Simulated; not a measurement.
# WH4OClF at 2 levels of theory: results, times and hardware

WH4OClF has 8 atoms, and is taken here as neutral and with spin multiplicity 1. A geometry optimisation at the PBE0-D4/def2-SVP level (98 basis functions) took 2.5 min, on 2 threads of an Arm Neoverse V1. Every run below took under five minutes.

Neighbour distances at the start include: W–Cl 2.25 Å, W–O 1.81 Å, W–H 1.67 to 1.68 Å, F–H 0.93 Å. No bond of normal length joins WH3OCl and HF, which come within 1.96 Å. Geometry optimisation, run with an electronic-structure code. Settings: def2-SVP (98 functions); core potential. PBE0-D4 took 2.5 min on 2 threads of an Arm Neoverse V1. Result: energy −704.15154 hartree, dipole 3.39 D.

Neighbour distances at the start include: W–Cl 2.29 Å, W–O 1.82 Å, W–H 1.68 to 1.69 Å, F–H 0.91 Å. No bond of normal length joins WH3OCl and HF, which come within 2.14 Å. Geometry optimisation, run with an electronic-structure code. Settings: def2-SVP (98 functions); core potential. HF took 28 s on 1 thread of an Arm Neoverse V2. Result: energy −702.23458 hartree, dipole 3.53 D.

The PBE0-D4 run was launched with `dft run input.yaml --threads 2 --pin off --max-ram 3072MiB --backend cpu --events-out ev --progress --plain --runs-dir out`.

Times are wall-clock times, each measured once on a shared host, where other jobs can slow it. The times of the program are those of a development build of December 2026. Unless noted, its times include a search for a lower state from other starts. The results hold for the settings shown, and need not be converged.
